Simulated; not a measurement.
# Timings for Si2NH8F: PBE, CCSD(T) and more

Si2NH8F has 12 atoms, and is taken here as neutral and with spin multiplicity 1. A run at the CCSD(T)/def2-TZVPP level (258 basis functions) needed 2.1 min, on 4 threads of an Arm Neoverse V2. Every run below took under five minutes.

Neighbour distances include: Si–Si 2.36 Å, Si–N 1.72 Å, Si–H 1.49 to 1.51 Å, F–H 0.93 Å. No bond of normal length joins Si2NH7 and HF, which come within 1.68 Å. The geometry need not be a minimum. Single points, run with an electronic-structure code. Hardware for each run: 4 threads of an Arm Neoverse V2.

| Method | Basis | Energy (hartree) | Correlation energy (hartree) | HOMO–LUMO gap (eV) | Wall time | Notes |
| --- | --- | --- | --- | --- | --- | --- |
| LDA | def2-TZVPP (258 functions) | −735.02297 | – | – | 1.2 s |  |
| PBE-D4 | def2-TZVPP (258 functions) | −738.03111 | – | – | 1.9 s |  |
| B97M-V | def2-TZVPP (258 functions) | −738.30493 | – | – | 9.0 s |  |
| r²SCAN-D4 | def2-TZVPP (258 functions) | −738.37181 | – | – | 3.5 s |  |
| HF | STO-3G (36 functions) | −727.59540 | – | – | 0.10 s |  |
| B3LYP-D4 | def2-TZVPP (258 functions) | −738.56704 | – | – | 2.3 s |  |
| PBE0-D4 | def2-TZVPP (258 functions) | −738.09700 | – | 6.89 | 2.8 s |  |
| ωB97M-V | def2-TZVPP (258 functions) | −738.38631 | – | – | 7.5 s |  |
| PBE-QIDH | def2-TZVPP (258 functions) | −737.90315 | – | – | 4.9 s | 12 frozen orbitals |
| MP2 | def2-QZVPP (494 functions) | −737.35706 | −0.81106 | – | 20 s | 12 frozen orbitals |
| RPA@PBE | def2-TZVPP (258 functions) | −737.74715 | −1.28381 | – | 4.7 s | 12 frozen orbitals |
| CCSD(T) | def2-TZVPP (258 functions) | −737.34862 | −0.82836 | – | 2.1 min | 12 frozen orbitals |

At the same numerical settings on the same kind of machine, PBE-QIDH/def2-TZVPP took about 2.6 times as long as PBE-D4/def2-TZVPP, RPA@PBE/def2-TZVPP about 2.5 times and CCSD(T)/def2-TZVPP about 69 times. No ratio to PBE-D4/def2-TZVPP is drawn for MP2/def2-QZVPP, since the runs differ in settings.

The CCSD(T)/def2-TZVPP run was launched with `dft run in.yaml --threads 4 --pin off --events-out ev --progress --plain --max-ram 9574MiB`.

Times are wall-clock times, each measured once on a host shared with other jobs, which makes it rough. The program was a development build of December 2026, and later builds may differ in speed. Unless noted, its times include a search for a lower state from other starts. Results belong to these settings; their convergence is not shown here.
